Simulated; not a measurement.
# WH4OF2: results and run times by method

WH4OF2 has 8 atoms, and is taken here as neutral and with spin multiplicity 1. A geometry optimisation at the B3LYP-D4/def2-SVP level (94 basis functions) finished in 80 s, on 2 threads of an Arm Neoverse V1.

Neighbour distances at the start: W–F 1.85 Å, W–O 1.94 Å, W–H 1.72 Å, O–H 1.01 Å. Geometry optimisations, run with an electronic-structure code. Settings: def2-SVP (94 functions); core potential.
- B3LYP-D4: 80 s on 2 threads of an Arm Neoverse V1; energy −344.29651 hartree, dipole 0.90 D
- PBE0: 80 s on 1 thread of an Arm Neoverse V2; energy −343.97039 hartree, dipole 0.95 D

No cost ratio is given, since the runs differ in hardware.

Neighbour distances at the start: W–F 1.85 Å, W–O 1.94 Å, W–H 1.72 Å, O–H 1.01 Å. Geometry optimisation, computed with an electronic-structure code. Settings: def2-SVP (94 functions); core potential. r²SCAN took 21 s on 4 threads of an Intel Xeon Platinum 8488C (Sapphire Rapids). Result: energy −344.18909 hartree, dipole 4.10 D.

The B3LYP-D4 run was launched with `dft run input.yaml --threads 2 --pin off --max-ram 3072MiB --backend cpu --events-out ev --progress --plain --runs-dir out`.

Times are wall-clock times, each measured once on a shared host, where other jobs can slow it. The times of the program are those of a development build of December 2026. Unless noted, its times include a search for a lower state from other starts. Results belong to these settings; their convergence is not shown here.
